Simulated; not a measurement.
# Nb2B2: results and run times by method

Nb2B2 has 4 atoms, and is taken here with a charge of +1 and with spin multiplicity 2. A run at the PBE0-D4/def2-TZVP level (142 basis functions) needed 15 s, on 2 threads of an Arm Neoverse V2, building on an earlier run. Every run below took under a minute.

Neighbour distances: Nb–Nb 2.19 Å, Nb–B 2.10 to 2.79 Å, B–B 1.54 Å. Single points, computed with an electronic-structure code. Settings: def2-TZVP (142 functions); unrestricted; no search from other starts; core potential; started from an earlier run. Each run used 2 threads of an Arm Neoverse V2.
- PBE-D4: 5.5 s; energy −163.19935 hartree
- r²SCAN-D4: 13 s; energy −163.22892 hartree
- PBE0-D4: 15 s; energy −163.10013 hartree

No ratio to PBE-D4 is drawn for r²SCAN-D4 or PBE0-D4, because of a start from an earlier run.

The PBE0-D4 run was launched with `dft run in.yaml --threads 2 --pin off --events-out ev --progress --plain --max-ram 4352MiB`.

Each time is the wall time of a single run on a shared host, where other jobs can slow it. The times of the program are those of a development build of December 2026. The results hold for the settings shown, and need not be converged.
